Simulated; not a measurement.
# CH2AlISi: results and run times by method

CH2AlISi (SMILES [I][Al]1[CH2][Si]1) has 6 atoms, and is taken here as neutral and with spin multiplicity 3, which need not be its ground state. A run at the r²SCAN-D4/def2-SVP level (86 basis functions) needed 6.0 s, on 1 thread of an Arm Neoverse V1.

Neighbour distances include: Al–I 2.57 Å, Al–Si 2.36 Å, Si–C 1.98 Å, Al–C 2.05 Å. Single points, run with an electronic-structure code. Settings: unrestricted. Each one ran with 1 thread of an Arm Neoverse V1.

| Method | Basis | Energy (hartree) | Wall time | Notes |
| --- | --- | --- | --- | --- |
| r²SCAN-D4 | def2-SVP (86 functions) | −868.73793 | 6.0 s | no search from other starts; core potential |
| HF | STO-3G (52 functions) | −7413.80570 | 1.7 s |  |

No cost ratio is given, since the runs differ in settings.

The r²SCAN-D4/def2-SVP run was launched with `dft run input.yaml --threads 1 --pin off --max-ram 2610MiB --events-out events.jsonl --progress --plain --runs-dir runs`.

Each time is the wall time of a single run on a host shared with other jobs, which makes it rough. The program was a development build of December 2026, and later builds may differ in speed. Unless noted, its times include a search for a lower state from other starts. Results belong to these settings; their convergence is not shown here.
